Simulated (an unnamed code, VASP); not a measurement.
# Timings for LaAu: PBE, HSE06 and more

The system is a crystal of composition LaAu. A run at the HSE06 level (2 atoms, 3×3×3 k mesh) took 68 s in VASP, with 1 MPI rank on an Intel Xeon 6975P-C (Granite Rapids).

Cell: 2 atoms, space group Pm-3m, edges of 3.654 Å, angles of 90°, 24.39 Å³ per atom. Single points, computed with VASP 6.6.1. Settings: no spin polarisation.

| Method | Basis | k mesh | Gap (eV) | Pressure (GPa) | Wall time | Hardware | Notes |
| --- | --- | --- | --- | --- | --- | --- | --- |
| PBE | PAW (Au, La), 520 eV | 5×5×5 | none | 8.9 | 22 s | 1 MPI rank, AMD EPYC 7R13 (Zen 3) | also fields on a grid |
| revPBE | PAW (Au, La), 520 eV | 5×5×5 | none | 10.6 | 22 s | 1 MPI rank, AMD EPYC 7R13 (Zen 3) |  |
| HSE06 | PAW (Au, La), 400 eV | 3×3×3 | none | 8.0 | 68 s | 1 MPI rank, Intel Xeon 6975P-C (Granite Rapids) |  |

No ratio to PBE is drawn for HSE06, since the runs differ in hardware and settings. The time of HSE06 includes a first step with PBE, which took 3.4 s. A busy host probably lengthened the run of revPBE.

Starting cell: 2 atoms, space group Pm-3m, edges of 3.676 Å, angles of 90°, 24.83 Å³ per atom. Relaxation of cell and atoms, run with the unnamed code. Settings: plane waves to 500 eV with PAW; a 5×5×5 k mesh; no spin polarisation; r²SCAN. Result: relaxed volume 26.84 Å³/atom, no gap.

Each step of the HSE06 run was launched with `mpirun -np 1 vasp_std > vasp.out`.

Each time is the wall time of a single run on a shared host, where other jobs can slow it. The unnamed code was a development build of December 2026. The 3×3×3 mesh is coarse, and a denser one would cost more. Results belong to these settings; their convergence is not shown here.
